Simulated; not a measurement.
# Timings for C2H8BFO: PBE and PBE0

C2H8BFO (SMILES C[B-](C)([OH2+])F) has 13 atoms, and is taken here as neutral and with spin multiplicity 1. A geometry optimisation at the PBE0-D4/def2-TZVP level (203 basis functions) took 55 s, on 4 threads of an Arm Neoverse V2. Every run below took under a minute.

Neighbour distances at the start include: B–F 1.40 Å, B–O 1.85 Å, B–C 1.59 to 1.60 Å, O–H 0.98 Å. Geometry optimisation, computed with an electronic-structure code. Settings: def2-TZVP (203 functions). PBE0-D4 took 55 s on 4 threads of an Arm Neoverse V2. Result: energy −280.83287 hartree, dipole 2.99 D.

Neighbour distances at the start include: B–F 1.47 Å, B–O 1.50 Å, B–C 1.57 to 1.59 Å, O–H 0.88 to 1.02 Å. Geometry optimisation, computed with an electronic-structure code. Settings: def2-SVP (110 functions). PBE-D4 took 33 s on 4 threads of an Arm Neoverse V2. Result: energy −280.48000 hartree, dipole 3.12 D.

The PBE0-D4/def2-TZVP run was launched with `dft run in.yaml --threads 4 --pin off --events-out ev --progress --plain --max-ram 10444MiB`.

Times are wall-clock times, each measured once on a shared host, where other jobs can slow it. The times of the program are those of a development build of December 2026. Unless noted, its times include a search for a lower state from other starts. Results belong to these settings; their convergence is not shown here.
